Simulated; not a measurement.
# The cost of calculations on Li3Si2

Li3Si2 has 5 atoms, and is taken here as neutral and with spin multiplicity 4, which need not be its ground state. A run at the CCSD(T)/def2-TZVPP level (141 basis functions) took 20 s, on 4 threads of an Arm Neoverse V1, building on an earlier run.

Neighbour distances: Si–Si 2.36 Å, Li–Si 2.48 Å. Single points, run with an electronic-structure code. Settings: unrestricted; started from an earlier run. Hardware for each run: 4 threads of an Arm Neoverse V1.

| Method | Basis | Energy (hartree) | Correlation energy (hartree) | Wall time | Notes |
| --- | --- | --- | --- | --- | --- |
| LDA | def2-TZVP (116 functions) | −598.80265 | – | 0.70 s | no search from other starts |
| PBE-D4 | def2-TZVP (116 functions) | −601.15584 | – | 1.6 s | no search from other starts |
| r²SCAN-D4 | def2-TZVP (116 functions) | −601.44584 | – | 3.9 s | no search from other starts |
| HF | def2-TZVP (116 functions) | −600.16888 | – | 1.2 s | no search from other starts |
| B3LYP-D4 | def2-TZVP (116 functions) | −601.56245 | – | 2.2 s | no search from other starts |
| LC-ωPBE | def2-TZVP (116 functions) | −601.25421 | – | 4.2 s | no search from other starts |
| PBE0-D4 | def2-TZVP (116 functions) | −601.21588 | – | 2.9 s |  |
| MP2 | def2-TZVP (116 functions) | −600.49602 | −0.32713 | 0.80 s | 10 frozen orbitals; no search from other starts |
| RPA@PBE | def2-TZVP (116 functions) | −600.76308 | −0.62433 | 2.1 s | 10 frozen orbitals; no search from other starts |
| CCSD(T) | def2-TZVPP (141 functions) | −600.55809 | −0.38779 | 20 s | 10 frozen orbitals; no search from other starts |

No ratio to PBE-D4/def2-TZVP is drawn for the higher levels, because of different settings or a start from an earlier run.

The CCSD(T)/def2-TZVPP run was launched with `dft run in.yaml --threads 4 --pin off --events-out ev --progress --plain --max-ram 3916MiB`.

Each time is the wall time of a single run on a shared host, where other jobs can slow it. The times of the program are those of a development build of December 2026. Unless noted, its times include a search for a lower state from other starts. Results belong to these settings; their convergence is not shown here.
